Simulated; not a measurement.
NbF6 at 9 levels of theory: results, times and hardware

NbF6 has 7 atoms, and is taken here with a charge of −1 and with spin multiplicity 1. A run at the CCSD(T)/def2-SVPD level (172 basis functions) finished in 2.5 min, on 4 threads of an Arm Neoverse V1, building on an earlier run. Every run below took under five minutes.

Neighbour distances: Nb–F 1.90 Å. Single points, computed with an electronic-structure code. Settings: no search from other starts. Hardware for each run: 4 threads of an Arm Neoverse V1.

Method     Basis                       Energy (hartree)  Correlation energy (hartree)  HOMO–LUMO gap (eV)  Wall time  Notes
PBE-D4     def2-TZVPD (280 functions)  −656.28755        –                             5.86                3.3 s      core potential; started from an earlier run
B97M-V     def2-TZVPD (280 functions)  −656.60770        –                             6.52                14 s       core potential; started from an earlier run
r²SCAN-D4  def2-TZVPD (280 functions)  −656.61533        –                             6.38                6.5 s      core potential; started from an earlier run
HF         STO-3G (57 functions)       −4304.50332       –                             16.21               0.35 s
PBE0-D4    def2-TZVPD (280 functions)  −656.22033        –                             8.60                5.5 s      core potential; started from an earlier run
ωB97M-V    def2-TZVPD (280 functions)  −656.57728        –                             13.30               16 s       core potential; started from an earlier run
MP2        def2-TZVPD (280 functions)  −655.66797        −1.95379                      –                   7.0 s      6 frozen orbitals; core potential; started from an earlier run
RPA@PBE    def2-TZVPD (280 functions)  −656.43133        −2.86497                      –                   12 s       6 frozen orbitals; core potential; started from an earlier run
CCSD(T)    def2-SVPD (172 functions)   −654.56985        −1.58470                      –                   2.5 min    6 frozen orbitals; core potential; started from an earlier run

No ratio to PBE-D4/def2-TZVPD is drawn for the higher levels, because of different settings or a start from an earlier run.

The CCSD(T)/def2-SVPD run was launched with:
    dft run in.yaml --threads 4 --pin off --events-out ev --progress --plain --max-ram 4787MiB

Times are wall-clock times, each measured once on a shared host, where other jobs can slow it. The program was a development build of December 2026, and later builds may differ in speed. The results hold for the settings shown, and need not be converged.
